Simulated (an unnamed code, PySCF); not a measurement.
# The cost of calculations on C4H2Na2

C4H2Na2 has 8 atoms, and is taken here as neutral and with spin multiplicity 1. A run at the CCSD(T)/def2-TZVPP level (216 basis functions) took 4.4 min in the unnamed code, on 4 threads of an Intel Xeon at 2.5 GHz, building on an earlier run.

Neighbour distances: Na–Na 3.06 Å, Na–C 2.39 to 2.78 Å, C–C 1.24 Å, C–H 1.08 Å. Single points, run with the unnamed code. Settings: no search from other starts. Each one ran with 4 threads of an Intel Xeon at 2.5 GHz.

| Method | Basis | Energy (hartree) | Correlation energy (hartree) | HOMO–LUMO gap (eV) | Wall time | Notes |
| --- | --- | --- | --- | --- | --- | --- |
| LDA | def2-TZVP (200 functions) | −475.04253 | – | 4.82 | 3.4 s | started from an earlier run |
| BLYP-D4 | def2-TZVP (200 functions) | −478.14368 | – | 4.39 | 5.5 s | started from an earlier run |
| r²SCAN-D4 | def2-TZVP (200 functions) | −478.02471 | – | 5.36 | 9.1 s | started from an earlier run |
| HF | 6-31G (66 functions) | −476.18152 | – | 9.86 | 1.3 s |  |
| HSE06-D4 | def2-TZVP (200 functions) | −477.75982 | – | 5.56 | 7.0 s | started from an earlier run |
| PBE0-D4 | def2-TZVP (200 functions) | −477.77901 | – | 6.24 | 7.5 s | started from an earlier run |
| r²SCANh-D4 | def2-TZVP (200 functions) | −478.00943 | – | 5.92 | 8.0 s | started from an earlier run |
| B2PLYP | def2-TZVP (200 functions) | −477.91355 | – | – | 11 s | 6 frozen orbitals; started from an earlier run |
| MP2 | def2-TZVP (200 functions) | −477.27337 | −0.95428 | – | 5.0 s | 6 frozen orbitals; started from an earlier run |
| RPA@PBE | def2-TZVP (200 functions) | −477.76043 | −1.48277 | – | 7.5 s | 6 frozen orbitals; started from an earlier run |
| CCSD(T) | def2-TZVPP (216 functions) | −477.34708 | −1.02724 | – | 4.4 min | 6 frozen orbitals; started from an earlier run |

No ratio to LDA/def2-TZVP is drawn for the higher levels, because of different settings or a start from an earlier run.

Another geometry was used too. Neighbour distances: Na–Na 3.00 Å, Na–C 2.31 to 2.70 Å, C–C 1.21 Å, C–H 1.07 Å. Single point, computed with PySCF 2.14.0. Settings: def2-SVP (96 functions). G₀W₀@TPSSh result: HOMO–LUMO gap 9.45 eV.

The GW gap is that between quasiparticle levels.

The CCSD(T)/def2-TZVPP run was launched with `dft run in.yaml --threads 4 --pin off --events-out ev --progress --plain --max-ram 3916MiB`.

Times are wall-clock times, each measured once on a shared host, where other jobs can slow it. The times of the unnamed code are those of a development build of December 2026. Results belong to these settings; their convergence is not shown here.
